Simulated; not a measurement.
What PBE and CCSD(T) cost for TiSiN3H9O

TiSiN3H9O has 15 atoms, and is taken here as neutral and with spin multiplicity 1. A run at the CCSD(T)/def2-TZVPP level took 24 s, on one NVIDIA H100 GPU and 2 threads of an AMD EPYC 7R13 (Zen 3). Every run below took under five minutes.

Neighbour distances include: Ti–O 1.81 Å, Ti–N 1.87 Å, Si–O 1.65 Å, Si–H 1.50 Å. Single points, computed with an electronic-structure code. Settings: def2-TZVPP.

Method     Energy (hartree)  Dipole (D)  Wall time  Hardware                                            Notes
LDA        −1379.06778       1.29        11 s       8 threads, AMD EPYC (Zen 3)                         also forces
PBE-D4     −1383.54156       1.32        14 s       8 threads, AMD EPYC (Zen 3)                         also forces
B97M-V     −1383.84015       1.46        36 s       8 threads, AMD EPYC (Zen 3)                         also forces
r²SCAN-D4  −1384.00436       1.34        25 s       8 threads, AMD EPYC (Zen 3)                         also forces
B3LYP-D4   −1384.24733       1.27        27 s       8 threads, AMD EPYC (Zen 3)                         also forces
PBE0-D4    −1383.57918       1.28        27 s       8 threads, AMD EPYC (Zen 3)                         also forces
ωB97M-V    −1383.98938       1.29        60 s       8 threads, AMD EPYC (Zen 3)                         also forces
B2PLYP     −1383.71506       –           93 s       8 threads, AMD EPYC (Zen 3)
MP2        −1382.55177       –           50 s       8 threads, AMD EPYC (Zen 3)
CCSD(T)    −1382.65801       –           24 s       1 × NVIDIA H100 + 2 threads, AMD EPYC 7R13 (Zen 3)

On like hardware and at like settings, B97M-V took about 2.6 times as long as PBE-D4, and PBE0-D4 about 2.0 times. No ratio to PBE-D4 is drawn for some of the others, because of different hardware or settings or possibly different loads on the hosts.

The MP2 run was launched with:
    dft run input.yaml --threads 8 --pin off --max-ram 18432MiB --backend cpu --events-out ev --progress --plain --runs-dir out

Times are wall-clock times, each measured once on a shared host, where other jobs can slow it. Other jobs may have used the GPU too. The times of the program are those of a development build of December 2026. Unless noted, its times include a search for a lower state from other starts. The results hold for the settings shown, and need not be converged.
